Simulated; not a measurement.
CH16OSi9 at 10 levels of theory: results, times and hardware

CH16OSi9 has 27 atoms, and is taken here as neutral and with spin multiplicity 1. A run at the CCSD(T)/def2-TZVP level (444 basis functions) finished in 37 s, on one NVIDIA H100 GPU and 4 threads of an AMD EPYC 7R13 (Zen 3). Every run below took under a minute.

Neighbour distances include: Si–Si 2.33 to 2.36 Å, Si–O 1.82 Å, C–O 1.42 Å, Si–H 1.50 Å. No bond of normal length joins CH15OSi9 and H, which come within 1.24 Å. The geometry comes from a search for a transition state. Single points, run with an electronic-structure code. Each run used one NVIDIA H100 GPU and 4 threads of an AMD EPYC 7R13 (Zen 3).

Method     Basis                      Energy (hartree)  Dipole (D)  Wall time  Notes
LDA        def2-TZVPP                 −2717.15734       3.69        8.0 s      also forces
PBE-D4     def2-TZVPP                 −2727.10642       3.77        6.5 s      also forces
B97M-V     def2-TZVPP                 −2727.86630       4.02        8.1 s      also forces
r²SCAN-D4  def2-TZVPP                 −2728.25645       3.85        7.0 s      also forces
B3LYP-D4   def2-TZVPP                 −2728.77837       3.87        8.4 s      also forces
PBE0-D4    def2-TZVPP                 −2727.36229       3.86        6.9 s      also forces
ωB97M-V    def2-TZVPP                 −2728.26133       3.96        9.8 s      also forces
B2PLYP     def2-TZVPP                 −2727.32555       –           8.9 s
MP2        def2-TZVPP                 −2724.05829       –           9.1 s
CCSD(T)    def2-TZVP (444 functions)  −2724.22251       –           37 s

No ratio to PBE-D4/def2-TZVPP is drawn for the higher levels, because of different settings or a GPU on a shared host.

Each time is the wall time of a single run on a shared host, where other jobs can slow it. Other jobs may have used the GPU too. The times of the program are those of a development build of December 2026. Unless noted, its times include a search for a lower state from other starts. The results hold for the settings shown, and need not be converged.
